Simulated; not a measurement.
# Timings for CHAlBF: HF and r²SCAN

CHAlBF (SMILES [F][AlH-]1[B+][C]1) has 5 atoms, and is taken here as neutral and with spin multiplicity 1. A run at the r²SCAN-D4/def2-SVP level (65 basis functions) finished in 2.9 s, on 1 thread of an AMD EPYC (Zen 3). Every run below took under ten seconds.

Neighbour distances include: Al–F 1.65 Å, Al–C 1.97 Å, Al–B 2.31 Å, B–C 1.33 Å. Single points, computed with an electronic-structure code. Each one ran with 1 thread of an AMD EPYC (Zen 3).
- r²SCAN-D4 (def2-SVP, 65 functions; no search from other starts): 2.9 s; energy −405.35715 hartree
- HF (STO-3G, 25 functions): 1.1 s; energy −399.15671 hartree

No ratio is drawn from the two times, since the runs differ in settings.

The r²SCAN-D4/def2-SVP run was launched with `dft run input.yaml --threads 1 --pin off --max-ram 2610MiB --events-out events.jsonl --progress --plain --runs-dir runs`.

Times are wall-clock times, each measured once on a host shared with other jobs, which makes it rough. The times of the program are those of a development build of December 2026. Unless noted, its times include a search for a lower state from other starts. Results belong to these settings; their convergence is not shown here.
